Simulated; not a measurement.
# Timings for Ge3O4: PBE, RPA@PBE and more

Ge3O4 has 7 atoms, and is taken here with a charge of +1 and with spin multiplicity 2. A run at the RPA@PBE/def2-TZVP level (268 basis functions) took 20 s, on 4 threads of an Arm Neoverse V1, building on an earlier run. Every run below took under a minute.

Neighbour distances: Ge–Ge 2.53 Å, Ge–O 1.65 to 1.85 Å. Single points, run with an electronic-structure code. Settings: def2-TZVP (268 functions); unrestricted; no search from other starts; started from an earlier run. Each one ran with 4 threads of an Arm Neoverse V1.

| Method | Energy (hartree) | Correlation energy (hartree) | Wall time | Notes |
| --- | --- | --- | --- | --- |
| BLYP-D4 | −6531.98064 | – | 8.5 s |  |
| PBE-D4 | −6530.56607 | – | 9.5 s | also forces |
| r²SCAN-D4 | −6531.61011 | – | 23 s |  |
| PBE0-D4 | −6530.66236 | – | 31 s |  |
| PBE-QIDH | −6529.60405 | – | 51 s | 31 frozen orbitals |
| MP2 | −6526.99322 | −1.58093 | 36 s | 31 frozen orbitals |
| RPA@PBE | −6527.65397 | −2.46079 | 20 s | 31 frozen orbitals |

No ratio to PBE-D4 is drawn for the higher levels, since the runs differ in settings.

The RPA@PBE run was launched with `dft run in.yaml --threads 4 --pin off --events-out ev --progress --plain --max-ram 4787MiB`.

Each time is the wall time of a single run on a host shared with other jobs, which makes it rough. The times of the program are those of a development build of December 2026. The results hold for the settings shown, and need not be converged.
